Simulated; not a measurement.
# CuSiH4O: results and run times by method

CuSiH4O has 7 atoms, and is taken here with a charge of +1 and with spin multiplicity 1. A run at the CCSD(T)/def2-TZVPPD level (223 basis functions) took 52 s, on 4 threads of an Arm Neoverse V2. Every run below took under a minute.

Neighbour distances: Cu–O 1.93 Å, Si–O 1.73 Å, Si–H 1.47 to 1.48 Å, O–H 0.96 Å. Single points, computed with an electronic-structure code. Hardware for each run: 4 threads of an Arm Neoverse V2.

| Method | Basis | Energy (hartree) | Correlation energy (hartree) | Wall time | Notes |
| --- | --- | --- | --- | --- | --- |
| PBE-D4 | def2-TZVPPD (223 functions) | −2006.98126 | – | 1.8 s |  |
| revPBE-D4 | def2-TZVPPD (223 functions) | −2007.28654 | – | 1.9 s |  |
| B97M-V | def2-TZVPPD (223 functions) | −2007.02139 | – | 8.0 s |  |
| r²SCAN-D4 | def2-TZVPPD (223 functions) | −2007.38161 | – | 3.5 s |  |
| HF | STO-3G (36 functions) | −1981.98714 | – | 0.85 s |  |
| B3LYP-D4 | def2-TZVPPD (223 functions) | −2007.54976 | – | 2.5 s |  |
| HSE06-D4 | def2-TZVPPD (223 functions) | −2007.00668 | – | 2.5 s |  |
| ωB97M-V | def2-TZVPPD (223 functions) | −2007.32989 | – | 7.5 s |  |
| B2PLYP | def2-TZVPPD (223 functions) | −2007.02434 | – | 6.0 s | 15 frozen orbitals |
| MP2 | def2-QZVPPD (374 functions) | −2005.89672 | −0.90055 | 11 s | 15 frozen orbitals |
| CCSD(T) | def2-TZVPPD (223 functions) | −2005.78039 | −0.83742 | 52 s | 15 frozen orbitals |

With matching settings and hardware, ωB97M-V/def2-TZVPPD took about 4.3 times as long as PBE-D4/def2-TZVPPD, B2PLYP/def2-TZVPPD about 3.4 times and CCSD(T)/def2-TZVPPD about 29 times. No ratio to PBE-D4/def2-TZVPPD is drawn for MP2/def2-QZVPPD, since the runs differ in settings.

The CCSD(T)/def2-TZVPPD run was launched with `dft run in.yaml --threads 4 --pin off --events-out ev --progress --plain --max-ram 9574MiB`.

Each time is the wall time of a single run on a shared host, where other jobs can slow it. The times of the program are those of a development build of December 2026. Unless noted, its times include a search for a lower state from other starts. Results belong to these settings; their convergence is not shown here.
